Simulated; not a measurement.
# How long does CCSD(T) take for CHSSn?

CHSSn (SMILES [CH]1=[Sn]=[S+]1) has 4 atoms, and is taken here with a charge of +1 and with spin multiplicity 1. A run at the CCSD(T)/def2-TZVPP level (137 basis functions) took 18 s, on 2 threads of an Arm Neoverse V2. Every run below took under a minute.

Neighbour distances: Sn–S 2.55 Å, Sn–C 2.18 Å, C–S 1.62 Å, C–H 1.09 Å. Single points, run with an electronic-structure code. Settings: core potential. Each one ran with 2 threads of an Arm Neoverse V2.
- PBE0 (def2-TZVPD, 148 functions; also forces): 2.8 s; energy −650.75826 hartree, HOMO–LUMO gap 4.06 eV
- CCSD(T) (def2-TZVPP, 137 functions; 10 frozen orbitals): 18 s; energy −649.73819 hartree, correlation energy −0.64572 hartree

No cost ratio is given, since the runs differ in settings.

Another geometry was used too. Neighbour distances: Sn–S 2.45 Å, Sn–C 2.64 Å, C–S 1.66 Å, C–H 1.15 Å. Single point, computed with an electronic-structure code. Settings: def2-SVP (63 functions); no search from other starts; core potential. r²SCAN-D4 took 0.91 s on 2 threads of an Arm Neoverse V2. Result: energy −650.71605 hartree.

The CCSD(T)/def2-TZVPP run was launched with `dft run input.yaml --threads 2 --pin off --max-ram 4350MiB --events-out events.jsonl --progress --plain --runs-dir runs`.

Each time is the wall time of a single run on a shared host, where other jobs can slow it. The times of the program are those of a development build of December 2026. Unless noted, its times include a search for a lower state from other starts. The results hold for the settings shown, and need not be converged.
